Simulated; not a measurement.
# InNOF2: results and run times by method

InNOF2 (SMILES O=[N][In]([F])[F]) has 5 atoms, and is taken here as neutral and with spin multiplicity 3, which need not be its ground state. A run at the MP2/def2-TZVPP level (174 basis functions) finished in 20 s, on 1 thread of an Intel Xeon at 2.5 GHz (Skylake/Cascade Lake).

Neighbour distances: In–F 1.95 to 1.96 Å, In–N 2.18 Å, N–O 1.19 Å. Single points, run with an electronic-structure code. Settings: unrestricted; core potential. Hardware for each run: 1 thread of an Intel Xeon at 2.5 GHz (Skylake/Cascade Lake).

| Method | Basis | Energy (hartree) | Correlation energy (hartree) | Dipole (D) | Wall time | Notes |
| --- | --- | --- | --- | --- | --- | --- |
| PBE0 | def2-TZVPD (213 functions) | −519.58120 | – | 1.06 | 41 s | also forces |
| MP2 | def2-TZVPP (174 functions) | −518.68540 | −1.16863 | – | 20 s | 8 frozen orbitals |
| CCSD(T) | def2-SVP (82 functions) | −517.89140 | −0.80389 | – | 72 s | 8 frozen orbitals |

No ratio to PBE0/def2-TZVPD is drawn for MP2/def2-TZVPP or CCSD(T)/def2-SVP, since the runs differ in settings.

The MP2/def2-TZVPP run was launched with `dft run input.yaml --threads 1 --pin off --max-ram 2610MiB --events-out events.jsonl --progress --plain --runs-dir runs`.

Times are wall-clock times, each measured once on a shared host, where other jobs can slow it. The times of the program are those of a development build of December 2026. Unless noted, its times include a search for a lower state from other starts. Results belong to these settings; their convergence is not shown here.
